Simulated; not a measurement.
# Ba4Zr3O10 at 3 levels of theory: results, times and hardware

The system is a slab of composition Ba4Zr3O10. A run at the HSE06 level (17 atoms, 6×6×1 k mesh) needed 3.7 min, on 4 threads of an Intel Xeon Platinum 8488C (Sapphire Rapids).

Cell: 17 atoms, edges of 4.227, 4.227 and 26.682 Å, angles of 90°. Single points with fields on a grid, computed with an electronic-structure code. Settings: plane waves to 420 eV with PAW (an earlier set); no spin polarisation. Each run used 4 threads of an Intel Xeon Platinum 8488C (Sapphire Rapids).
- PBE (10×10×1 mesh; also forces): 32 s; gap 2.98 eV
- HSE06 (6×6×1 mesh): 3.7 min; gap 4.03 eV

No cost ratio is given, since the runs differ in settings.

Another structure of this composition, at the start: 17 atoms, edges of 4.193, 4.193 and 26.579 Å, angles of 90°. Relaxation of the atoms, computed with an electronic-structure code. Further output: fields on a grid. Settings: plane waves to 500 eV with PAW (an earlier set); an 8×8×1 k mesh; no spin polarisation. r²SCAN+rVV10 took 2.5 min on 4 threads of an Intel Xeon Platinum 8488C (Sapphire Rapids). Result: gap 3.51 eV.

The HSE06 run was launched with `dft run input.yaml --threads 4 --pin off --max-ram 12288MiB --backend cpu --events-out ev --progress --plain --runs-dir out`.

Times are wall-clock times, each measured once on a host shared with other jobs, which makes it rough. The program was a development build of December 2026, and later builds may differ in speed. Gaps lie between the cell's highest filled and lowest empty level on the k mesh. Results belong to these settings; their convergence is not shown here.
